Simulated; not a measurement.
# How long does CCSD(T) take for C5H10Ge?

C5H10Ge (SMILES C=CC1C[CH]1[GeH3]) has 16 atoms, and is taken here as neutral and with spin multiplicity 1. A run at the CCSD(T)/def2-SVP level (152 basis functions) finished in 1.7 min, on 2 threads of an Intel Xeon at 2.5 GHz (Skylake/Cascade Lake). Every run below took under five minutes.

Neighbour distances: Ge–C 1.96 Å, C–C 1.34 to 1.53 Å, Ge–H 1.54 to 1.55 Å, C–H 1.09 to 1.10 Å. Single points, computed with an electronic-structure code. Each one ran with 2 threads of an Intel Xeon at 2.5 GHz (Skylake/Cascade Lake).
- MP2 (def2-TZVPP, 343 functions; 14 frozen orbitals): 42 s; energy −2271.62747 hartree, correlation energy −1.09414 hartree
- CCSD(T) (def2-SVP, 152 functions; 14 frozen orbitals): 1.7 min; energy −2271.07329 hartree, correlation energy −1.01315 hartree

No cost ratio is given, since the runs differ in settings.

Another geometry was used too. Neighbour distances: Ge–C 1.95 Å, C–C 1.32 to 1.52 Å, Ge–H 1.49 to 1.50 Å, C–H 1.08 to 1.09 Å. Single point, computed with an electronic-structure code. Settings: def2-SVP (152 functions); no search from other starts. r²SCAN-D4 took 8.1 s on 2 threads of an Intel Xeon at 2.5 GHz (Skylake/Cascade Lake). Result: energy −2272.94983 hartree, HOMO–LUMO gap 5.45 eV.

The CCSD(T)/def2-SVP run was launched with `dft run input.yaml --threads 2 --pin off --max-ram 5220MiB --events-out events.jsonl --progress --plain --runs-dir runs`.

Each time is the wall time of a single run on a host shared with other jobs, which makes it rough. The program was a development build of December 2026, and later builds may differ in speed. Unless noted, its times include a search for a lower state from other starts. The results hold for the settings shown, and need not be converged.
